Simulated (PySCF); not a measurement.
# C8H16Si: results and run times by method

C8H16Si (SMILES C=CC1CC[SiH]1CCC) has 25 atoms, and is taken here as neutral and with spin multiplicity 1. An NMR calculation at the PBE0/pcSseg-1 level (240 basis functions) finished in 50 s in PySCF, on 1 thread of an Arm Neoverse V1. Every run below took under five minutes.

Neighbour distances: Si–C 1.88 to 1.92 Å, C–C 1.34 to 1.56 Å, Si–H 1.50 Å, C–H 1.09 to 1.11 Å. NMR calculations, computed with PySCF 2.14.0 (with in-house routines). Settings: pcSseg-1 (240 functions); density fitting. Each one ran with 1 thread of an Arm Neoverse V1.
- KT2: 73 s; mean C shielding 134.5 ppm, mean H shielding 28.81 ppm, HOMO–LUMO gap 4.91 eV
- PBE0 (also field gradients): 50 s; mean C shielding 134.9 ppm, mean H shielding 28.97 ppm, HOMO–LUMO gap 6.97 eV

No ratio is drawn from the two times, since the runs differ in settings.

Times are wall-clock times, each measured once on a host shared with other jobs, which makes it rough. The results hold for the settings shown, and need not be converged.
